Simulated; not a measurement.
W3Se6 at 2 levels of theory: results, times and hardware

W3Se6 has 9 atoms, and is taken here with a charge of +1 and with spin multiplicity 2. A run at the r²SCAN-D4/def2-SVP level (288 basis functions) finished in 42 s, on 4 threads of an Intel Xeon Platinum 8488C (Sapphire Rapids), building on an earlier run.

Neighbour distances: W–W 2.45 to 2.52 Å, W–Se 2.45 to 3.19 Å, Se–Se 2.36 to 2.41 Å. Single points, run with an electronic-structure code. Settings: def2-SVP (288 functions); unrestricted; no search from other starts; core potential; started from an earlier run. Each one ran with 4 threads of an Intel Xeon Platinum 8488C (Sapphire Rapids).

Method     Energy (hartree)  Wall time  Notes
PBE-D4     −14606.99777      20 s       also forces
r²SCAN-D4  −14609.05141      42 s

No cost ratio is given, since the runs differ in settings.

The r²SCAN-D4 run was launched with:
    dft run in.yaml --threads 4 --pin off --events-out ev --progress --plain --max-ram 6963MiB

Each time is the wall time of a single run on a host shared with other jobs, which makes it rough. The times of the program are those of a development build of December 2026. Results belong to these settings; their convergence is not shown here.
